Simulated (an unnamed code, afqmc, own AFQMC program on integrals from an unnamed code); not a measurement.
How long does MP2 take for Ge3Si2H10?

Ge3Si2H10 has 15 atoms, and is taken here as neutral and with spin multiplicity 3, which need not be its ground state. A run at the MP2/def2-QZVPP level (707 basis functions) took 88 s in the unnamed code, on one NVIDIA H100 GPU and 1 thread of an AMD EPYC 7R13 (Zen 3).

Neighbour distances: Ge–Ge 2.45 Å, Ge–Si 2.39 to 2.40 Å, Ge–H 1.54 Å, Si–H 1.50 Å. The geometry need not be a minimum. Single points, computed with the unnamed code. Settings: unrestricted. Each run used one NVIDIA H100 GPU and 1 thread of an AMD EPYC 7R13 (Zen 3).

Method   Basis                       Energy (hartree)  Correlation energy (hartree)  Wall time  Notes
PBE      def2-TZVP (278 functions)   −6814.61644       –                             21 s
r²SCAN   def2-TZVP (278 functions)   −6815.79397       –                             35 s
B3LYP    def2-TZVP (278 functions)   −6816.05070       –                             35 s
PBE0     def2-TZVP (278 functions)   −6814.83598       –                             44 s
ωB97M-V  def2-TZVP (278 functions)   −6815.42868       –                             42 s
B2PLYP   def2-TZVP (278 functions)   −6814.34744       –                             49 s       52 frozen orbitals
MP2      def2-TZVPP (368 functions)  −6810.22671       −0.60090                      50 s       52 frozen orbitals
MP2      def2-QZVPP (707 functions)  −6810.41265       −0.64192                      88 s       52 frozen orbitals

No ratio to PBE/def2-TZVP is drawn for the higher levels, because of different settings or searches for a lower state.

The geometry is the same as above. Single point, computed with afqmc (an in-house AFQMC program). Settings: def2-SVP (182 functions); unrestricted; 30 correlated electrons; integrals made beforehand; AFQMC/CISD (phaseless, with the CISD trial state; statistical error 0.48 millihartree) on one NVIDIA H100 GPU and 2 threads of an AMD EPYC 7R13 (Zen 3). Result: energy −6809.22717 hartree.

The MP2/def2-QZVPP run was launched with:
    dft run in.yaml --threads 1 --pin off --events-out ev --progress --plain --max-ram 24576MiB --backend cuda --devices 0, --max-vram 18GiB

Times are wall-clock times, each measured once on a shared host, where other jobs can slow it. Other jobs may have used the GPU too. The times of the unnamed code are those of a development build of December 2026. Unless noted, its times include a search for a lower state from other starts. Results belong to these settings; their convergence is not shown here.
